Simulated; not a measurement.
# GeHBrCl2 at 12 levels of theory: results, times and hardware

GeHBrCl2 has 5 atoms, and is taken here as neutral and with spin multiplicity 1. A run at the CCSD(T)/def2-TZVPP level (194 basis functions) finished in 31 s, on 4 threads of an AMD EPYC 9R45 (Zen 5). Every run below took under a minute.

Neighbour distances: Ge–Br 2.39 Å, Ge–Cl 2.19 Å, Cl–H 1.29 Å. No bond of normal length joins GeBrCl and HCl, which come within 2.70 Å. The geometry need not be a minimum. Single points, run with an electronic-structure code. Hardware for each run: 4 threads of an AMD EPYC 9R45 (Zen 5).

| Method | Basis | Energy (hartree) | Correlation energy (hartree) | HOMO–LUMO gap (eV) | Wall time | Notes |
| --- | --- | --- | --- | --- | --- | --- |
| BLYP-D4 | def2-TZVPP (194 functions) | −5572.38626 | – | – | 0.70 s |  |
| PBE-D4 | def2-TZVPP (194 functions) | −5571.22219 | – | – | 0.70 s |  |
| B97M-V | def2-TZVPP (194 functions) | −5571.19415 | – | – | 2.5 s |  |
| r²SCAN-D4 | def2-TZVPP (194 functions) | −5572.20312 | – | – | 1.4 s |  |
| HF | STO-3G (55 functions) | −5506.21624 | – | – | 0.15 s |  |
| B3LYP-D4 | def2-TZVPP (194 functions) | −5572.40489 | – | – | 1.1 s |  |
| PBE0-D4 | def2-TZVPP (194 functions) | −5571.43073 | – | 5.13 | 1.3 s |  |
| ωB97M-V | def2-TZVPP (194 functions) | −5571.98475 | – | – | 2.9 s |  |
| PBE-QIDH | def2-TZVPP (194 functions) | −5570.61489 | – | – | 2.0 s | 28 frozen orbitals |
| MP2 | def2-QZVPP (348 functions) | −5569.12291 | −1.52156 | – | 7.0 s | 28 frozen orbitals |
| RPA@PBE | def2-TZVPP (194 functions) | −5568.81710 | −1.40090 | – | 1.6 s | 28 frozen orbitals |
| CCSD(T) | def2-TZVPP (194 functions) | −5568.45543 | −0.97106 | – | 31 s | 28 frozen orbitals |

With matching settings and hardware, PBE-QIDH/def2-TZVPP took about 0.83 times as long as B97M-V/def2-TZVPP, RPA@PBE/def2-TZVPP about 0.63 times and CCSD(T)/def2-TZVPP about 12 times. A ratio under one can come from fewer iterations or a quieter host. No ratio to B97M-V/def2-TZVPP is drawn for MP2/def2-QZVPP, since the runs differ in settings.

The CCSD(T)/def2-TZVPP run was launched with `dft run in.yaml --threads 4 --pin off --events-out ev --progress --plain --max-ram 9574MiB`.

Times are wall-clock times, each measured once on a shared host, where other jobs can slow it. The times of the program are those of a development build of December 2026. Unless noted, its times include a search for a lower state from other starts. Results belong to these settings; their convergence is not shown here.
